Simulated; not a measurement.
# What PBE and HSE06 cost for Si48C47N

The system is a supercell of composition Si48C47N. A run at the HSE06 level (96 atoms, 1×1×1 shifted k mesh) took 9.0 min, on 8 threads of an Arm Neoverse V1, building on an earlier run. Every run below took under ten minutes.

Cell: 96 atoms, edges of 10.718, 10.718 and 10.129 Å, angles of 90°, 90° and 120°, 10.50 Å³ per atom. Single points with forces, computed with an electronic-structure code. Settings: spin-polarised; total moment held. Hardware for each run: 8 threads of an Arm Neoverse V1.

| Method | Basis | k mesh | Gap (eV) | Largest force (eV/Å) | Net moment (μB) | Wall time | Notes |
| --- | --- | --- | --- | --- | --- | --- | --- |
| PBE | PAW (an earlier set), 420 eV | 2×2×2 shifted | none | 0.246 | 1.00 | 2.2 min | started from an earlier run; also populations, field gradients and analysis of states |
| r²SCAN | PAW (an earlier set), 500 eV | 1×1×1 shifted | 0.12 | 0.029 | 1.00 | 58 s |  |
| HSE06 | PAW (an earlier set), 420 eV | 1×1×1 shifted | 0.37 | 0.107 | 1.00 | 9.0 min | started from an earlier run; also populations, field gradients and analysis of states |

No ratio to PBE is drawn for r²SCAN or HSE06, since the runs differ in settings. At one k point in this cell, the results of HSE06 may be off.

The HSE06 run was launched with `dft run input.yaml --threads 8 --pin off --max-ram 19783MiB --backend cpu --events-out ev --progress --plain --runs-dir out`.

Each time is the wall time of a single run on a shared host, where other jobs can slow it. The program was a development build of December 2026, and later builds may differ in speed. With spin, its times can include a search for a lower state. Gaps lie between the cell's highest filled and lowest empty level on the k mesh. The results hold for the settings shown, and need not be converged.
